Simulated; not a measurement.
# Timings for C2H5FSn: r²SCAN and PBE0

C2H5FSn (SMILES C[CH2][Sn][F]) has 9 atoms, and is taken here as neutral and with spin multiplicity 3, which need not be its ground state. A run at the PBE0/def2-TZVPD level (215 basis functions) took 9.3 s, on 2 threads of an Arm Neoverse V2. Every run below took under ten seconds.

Neighbour distances: Sn–F 1.97 Å, Sn–C 2.20 Å, C–C 1.52 Å, C–H 1.10 to 1.11 Å. Single point, computed with an electronic-structure code. Settings: def2-TZVPD (215 functions); unrestricted; core potential. PBE0 took 9.3 s on 2 threads of an Arm Neoverse V2. Result: energy −393.21360 hartree.

Another geometry was used too. Neighbour distances: Sn–F 2.06 Å, Sn–C 2.30 Å, C–C 1.53 Å, C–H 1.09 to 1.10 Å. Single point, computed with an electronic-structure code. Settings: def2-SVP (93 functions); unrestricted; no search from other starts; core potential. r²SCAN-D4 took 3.9 s on 2 threads of an Arm Neoverse V2. Result: energy −393.16203 hartree.

The PBE0/def2-TZVPD run was launched with `dft run input.yaml --threads 2 --pin off --max-ram 5220MiB --events-out events.jsonl --progress --plain --runs-dir runs`.

Each time is the wall time of a single run on a shared host, where other jobs can slow it. The times of the program are those of a development build of December 2026. Unless noted, its times include a search for a lower state from other starts. The results hold for the settings shown, and need not be converged.
